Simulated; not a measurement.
# What HF and r²SCAN cost for CH4BrSi

CH4BrSi has 7 atoms, and is taken here with a charge of +1 and with spin multiplicity 1. A run at the r²SCAN-D4/def2-SVP level (84 basis functions) took 4.5 s, on 1 thread of an AMD EPYC (Zen 3). Every run below took under ten seconds.

Neighbour distances include: Si–Br 2.89 Å, Si–C 1.74 Å, Br–H 1.39 Å, Si–H 1.45 Å. Single points, computed with an electronic-structure code. Each one ran with 1 thread of an AMD EPYC (Zen 3).
- r²SCAN-D4 (def2-SVP, 84 functions; no search from other starts): 4.5 s; energy −2903.27428 hartree
- HF (STO-3G, 36 functions): 0.85 s; energy −2869.65309 hartree

No ratio is drawn from the two times, since the runs differ in settings.

The r²SCAN-D4/def2-SVP run was launched with `dft run input.yaml --threads 1 --pin off --max-ram 2610MiB --events-out events.jsonl --progress --plain --runs-dir runs`.

Times are wall-clock times, each measured once on a host shared with other jobs, which makes it rough. The program was a development build of December 2026, and later builds may differ in speed. Unless noted, its times include a search for a lower state from other starts. The results hold for the settings shown, and need not be converged.
